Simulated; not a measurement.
CH7AsOSi: results and run times by method

CH7AsOSi (SMILES OC[SiH2][AsH2]) has 11 atoms, and is taken here as neutral and with spin multiplicity 1. A run at the CCSD(T)/def2-TZVPP level (250 basis functions) took 3.3 min, on 4 threads of an Arm Neoverse V2. Every run below took under five minutes.

Neighbour distances include: Si–As 2.36 Å, Si–C 1.89 Å, C–O 1.42 Å, As–H 1.52 Å. Single points, computed with an electronic-structure code. Hardware for each run: 4 threads of an Arm Neoverse V2.

Method     Basis                       Energy (hartree)  Correlation energy (hartree)  HOMO–LUMO gap (eV)  Dipole (D)  Wall time  Notes
BLYP-D4    def2-TZVPP (250 functions)  −2642.97582       –                             5.69                –           2.1 s
revPBE-D4  def2-TZVPP (250 functions)  −2642.70707       –                             5.82                –           2.2 s
B97M-V     def2-TZVPP (250 functions)  −2642.44718       –                             6.32                –           10 s
r²SCAN-D4  def2-TZVPP (250 functions)  −2642.86080       –                             6.42                2.37        5.0 s      also forces
HSE06-D4   def2-TZVPP (250 functions)  −2642.42852       –                             6.95                –           3.9 s
LC-ωPBE    def2-TZVPP (250 functions)  −2642.50058       –                             12.37               –           2.9 s
PBE0-D4    def2-TZVPP (250 functions)  −2642.44014       –                             7.71                –           3.5 s
PBE-QIDH   def2-TZVPP (250 functions)  −2642.00924       –                             –                   –           6.5 s      16 frozen orbitals
MP2        def2-QZVPP (483 functions)  −2641.18883       −1.14111                      –                   –           25 s       16 frozen orbitals
RPA@PBE    def2-TZVPP (250 functions)  −2641.27538       −1.34858                      –                   –           6.0 s      16 frozen orbitals
CCSD(T)    def2-TZVPP (250 functions)  −2640.87984       −0.89187                      –                   –           3.3 min    16 frozen orbitals

At the same numerical settings on the same kind of machine, PBE-QIDH/def2-TZVPP took about 3.1 times as long as BLYP-D4/def2-TZVPP, RPA@PBE/def2-TZVPP about 2.9 times and CCSD(T)/def2-TZVPP about 95 times. No ratio to BLYP-D4/def2-TZVPP is drawn for r²SCAN-D4/def2-TZVPP or MP2/def2-QZVPP, since the runs differ in settings.

The CCSD(T)/def2-TZVPP run was launched with:
    dft run in.yaml --threads 4 --pin off --events-out ev --progress --plain --max-ram 10444MiB

Each time is the wall time of a single run on a host shared with other jobs, which makes it rough. The program was a development build of December 2026, and later builds may differ in speed. Unless noted, its times include a search for a lower state from other starts. The results hold for the settings shown, and need not be converged.
